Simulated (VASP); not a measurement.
# ScAl7N8: results and run times by method

The system is a crystal of composition ScAl7N8. A relaxation of cell and atoms at the r²SCAN level (16 atoms, 4×4×5 k mesh) finished in 1.8 h in VASP, with 1 MPI rank on an Intel Xeon.

Starting cell: 16 atoms, space group P3m1, edges of 6.299, 6.299 and 4.970 Å, angles of 90°, 90° and 120°, 10.67 Å³ per atom. Relaxations of cell and atoms, computed with VASP 6.6.1. Settings: a 4×4×5 k mesh; no spin polarisation.
- PBE (plane waves to 520 eV with PAW (Al, N, Sc_sv)): 8.1 min with 1 MPI rank on an Intel Xeon 6975P-C (Granite Rapids); relaxed volume 11.08 Å³/atom, gap 3.89 eV
- PBEsol (plane waves to 520 eV with PAW (Al, N, Sc_sv)): 6.9 min with 1 MPI rank on an Intel Xeon 6975P-C (Granite Rapids); relaxed volume 10.89 Å³/atom, gap 3.94 eV
- r²SCAN (plane waves to 660 eV with PAW (Al, N, Sc_sv)): 1.8 h with 1 MPI rank on an Intel Xeon; relaxed volume 10.85 Å³/atom, gap 4.69 eV

No ratio to PBE is drawn for r²SCAN, since the runs differ in hardware and settings. The time of r²SCAN includes a first relaxation with PBE, which took 18 min.

Each step of the r²SCAN run was launched with `mpirun -np 1 vasp_std > vasp.out`.

Each time is the wall time of a single run on a shared host, where other jobs can slow it. Gaps are read on the k mesh, which can miss the band edges. Results belong to these settings; their convergence is not shown here.
